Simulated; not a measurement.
C2H6GeO2 at 8 levels of theory: results, times and hardware

C2H6GeO2 (SMILES C[CH]1[O][GeH]1[OH]) has 11 atoms, and is taken here as neutral and with spin multiplicity 1. A run at the CCSD(T)/def2-TZVPP level (256 basis functions) needed 4.5 min, on 4 threads of an Arm Neoverse V2. Every run below took under five minutes.

Neighbour distances include: Ge–O 1.77 to 1.82 Å, Ge–C 1.90 Å, C–O 1.45 Å, C–C 1.50 Å. Single points, computed with an electronic-structure code. Hardware for each run: 4 threads of an Arm Neoverse V2.

Method     Basis                       Energy (hartree)  Correlation energy (hartree)  HOMO–LUMO gap (eV)  Dipole (D)  Wall time  Notes
PBE-D4     def2-TZVPP (256 functions)  −2306.78870       –                             4.30                1.79        2.5 s      also forces
r²SCAN-D4  def2-TZVPP (256 functions)  −2307.23340       –                             4.78                1.86        4.6 s      also forces
B3LYP-D4   def2-TZVPP (256 functions)  −2307.42026       –                             5.91                1.96        4.8 s      also forces
PBE0-D4    def2-TZVPP (256 functions)  −2306.84674       –                             6.41                –           3.1 s
ωB97X-V    def2-TZVPP (256 functions)  −2307.09518       –                             10.76               –           8.0 s
B2PLYP     def2-TZVPP (256 functions)  −2306.82186       –                             –                   –           6.0 s      13 frozen orbitals
MP2        def2-QZVPP (497 functions)  −2305.85122       −1.40289                      –                   –           26 s       13 frozen orbitals
CCSD(T)    def2-TZVPP (256 functions)  −2305.53662       −1.14159                      –                   –           4.5 min    13 frozen orbitals

At the same numerical settings on the same kind of machine, r²SCAN-D4/def2-TZVPP took about 1.9 times as long as PBE-D4/def2-TZVPP, and B3LYP-D4/def2-TZVPP about 1.9 times. No ratio to PBE-D4/def2-TZVPP is drawn for the other higher levels, since the runs differ in settings.

The CCSD(T)/def2-TZVPP run was launched with:
    dft run in.yaml --threads 4 --pin off --events-out ev --progress --plain --max-ram 10444MiB

Each time is the wall time of a single run on a shared host, where other jobs can slow it. The times of the program are those of a development build of December 2026. Unless noted, its times include a search for a lower state from other starts. The results hold for the settings shown, and need not be converged.
